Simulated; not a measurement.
C3H10AlClO: results and run times by method

C3H10AlClO (SMILES C[CH](C)[AlH-]([OH2+])[Cl]) has 16 atoms, and is taken here as neutral and with spin multiplicity 1. A run at the CCSD(T)/def2-SVP level (142 basis functions) took 35 s, on 2 threads of an Arm Neoverse V2. Every run below took under a minute.

Neighbour distances include: Al–Cl 2.17 Å, Al–O 2.02 Å, Al–C 1.97 Å, C–C 1.53 Å. Single points, run with an electronic-structure code. Each one ran with 2 threads of an Arm Neoverse V2.

Method   Basis                       Energy (hartree)  Correlation energy (hartree)  Wall time  Notes
MP2      def2-TZVPP (348 functions)  −896.96982        −1.06547                      13 s       14 frozen orbitals
CCSD(T)  def2-SVP (142 functions)    −896.37501        −0.93306                      35 s       14 frozen orbitals

No cost ratio is given, since the runs differ in settings.

Another geometry was used too. Neighbour distances include: Al–Cl 2.04 Å, Al–O 1.94 Å, Al–C 2.03 Å, C–C 1.54 Å. Single point, computed with an electronic-structure code. Settings: def2-SVP (142 functions); no search from other starts. r²SCAN-D4 took 3.0 s on 2 threads of an Arm Neoverse V2. Result: energy −897.74129 hartree, HOMO–LUMO gap 5.18 eV.

The CCSD(T)/def2-SVP run was launched with:
    dft run input.yaml --threads 2 --pin off --max-ram 6090MiB --events-out events.jsonl --progress --plain --runs-dir runs

Each time is the wall time of a single run on a host shared with other jobs, which makes it rough. The times of the program are those of a development build of December 2026. Unless noted, its times include a search for a lower state from other starts. Results belong to these settings; their convergence is not shown here.
